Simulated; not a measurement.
# Timings for C2H2FGaS: HF and r²SCAN

C2H2FGaS has 7 atoms, and is taken here as neutral and with spin multiplicity 1. A run at the r²SCAN-D4/def2-SVP level (102 basis functions) finished in 3.3 s, on 1 thread of an Intel Xeon Platinum 8259CL (Cascade Lake). Every run below took under ten seconds.

Neighbour distances: Ga–F 1.82 Å, C–S 1.56 Å, C–C 1.29 Å, C–H 1.08 Å. No bond of normal length joins C2H2S and GaF, which come within 2.81 Å. Single points, run with an electronic-structure code. Hardware for each run: 1 thread of an Intel Xeon Platinum 8259CL (Cascade Lake).
- r²SCAN-D4 (def2-SVP, 102 functions; no search from other starts): 3.3 s; energy −2499.67625 hartree, HOMO–LUMO gap 2.84 eV
- HF (STO-3G, 44 functions): 3.0 s; energy −2467.91332 hartree

No ratio is drawn from the two times, since the runs differ in settings.

The r²SCAN-D4/def2-SVP run was launched with `dft run input.yaml --threads 1 --pin off --max-ram 2610MiB --events-out events.jsonl --progress --plain --runs-dir runs`.

Times are wall-clock times, each measured once on a host shared with other jobs, which makes it rough. The program was a development build of December 2026, and later builds may differ in speed. Unless noted, its times include a search for a lower state from other starts. The results hold for the settings shown, and need not be converged.
